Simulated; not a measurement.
# The cost of calculations on Na2Se

Na2Se has 3 atoms, and is taken here with a charge of +1 and with spin multiplicity 2. A run at the CCSD(T)/def2-TZVPP level (112 basis functions) needed 9.5 s, on 4 threads of an Arm Neoverse V1, building on an earlier run. Every run below took under ten seconds.

Neighbour distances: Na–Se 2.56 Å, Na–Na 4.14 Å. Single points, run with an electronic-structure code. Settings: unrestricted. Each run used 4 threads of an Arm Neoverse V1.
- PBE-D4 (def2-TZVP, 112 functions; no search from other starts; started from an earlier run): 1.6 s; energy −2725.40331 hartree
- r²SCAN-D4 (def2-TZVP, 112 functions; no search from other starts; started from an earlier run): 4.2 s; energy −2725.93006 hartree
- PBE0-D4 (def2-TZVP, 112 functions): 2.9 s; energy −2725.51430 hartree
- CCSD(T) (def2-TZVPP, 112 functions; 11 frozen orbitals; no search from other starts; started from an earlier run): 9.5 s; energy −2724.06421 hartree, correlation energy −0.60359 hartree

No ratio to PBE-D4/def2-TZVP is drawn for r²SCAN-D4/def2-TZVP, PBE0-D4/def2-TZVP or CCSD(T)/def2-TZVPP, because of different settings or a start from an earlier run.

The CCSD(T)/def2-TZVPP run was launched with `dft run in.yaml --threads 4 --pin off --events-out ev --progress --plain --max-ram 3916MiB`.

Each time is the wall time of a single run on a host shared with other jobs, which makes it rough. The program was a development build of December 2026, and later builds may differ in speed. Unless noted, its times include a search for a lower state from other starts. Results belong to these settings; their convergence is not shown here.
